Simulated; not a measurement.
# CH3GaMg at 6 levels of theory: results, times and hardware

CH3GaMg has 6 atoms, and is taken here as neutral and with spin multiplicity 1. A run at the CCSD(T)/def2-TZVPP level (153 basis functions) finished in 32 s, on 2 threads of an Arm Neoverse V2.

Neighbour distances include: Mg–Ga 2.57 Å, Ga–C 1.87 Å, Mg–C 1.95 Å, Ga–H 1.55 to 1.82 Å. Single points, computed with an electronic-structure code. Settings: def2-TZVPP (153 functions). Each run used 2 threads of an Arm Neoverse V2.

| Method | Energy (hartree) | Correlation energy (hartree) | HOMO–LUMO gap (eV) | Wall time | Notes |
| --- | --- | --- | --- | --- | --- |
| PBE-D4 | −2164.28562 | – | – | 1.9 s |  |
| r²SCAN-D4 | −2164.69123 | – | – | 4.1 s |  |
| B3LYP-D4 | −2164.83181 | – | – | 2.1 s |  |
| PBE0-D4 | −2164.34163 | – | 2.45 | 2.0 s |  |
| ωB97M-V | −2164.60489 | – | – | 8.5 s |  |
| CCSD(T) | −2163.01614 | −0.65892 | – | 32 s | 11 frozen orbitals |

On like hardware and at like settings, r²SCAN-D4 took about 2.2 times as long as PBE-D4, ωB97M-V about 4.5 times and CCSD(T) about 17 times.

The CCSD(T) run was launched with `dft run in.yaml --threads 2 --pin off --events-out ev --progress --plain --max-ram 4352MiB`.

Each time is the wall time of a single run on a shared host, where other jobs can slow it. The program was a development build of December 2026, and later builds may differ in speed. Unless noted, its times include a search for a lower state from other starts. The results hold for the settings shown, and need not be converged.
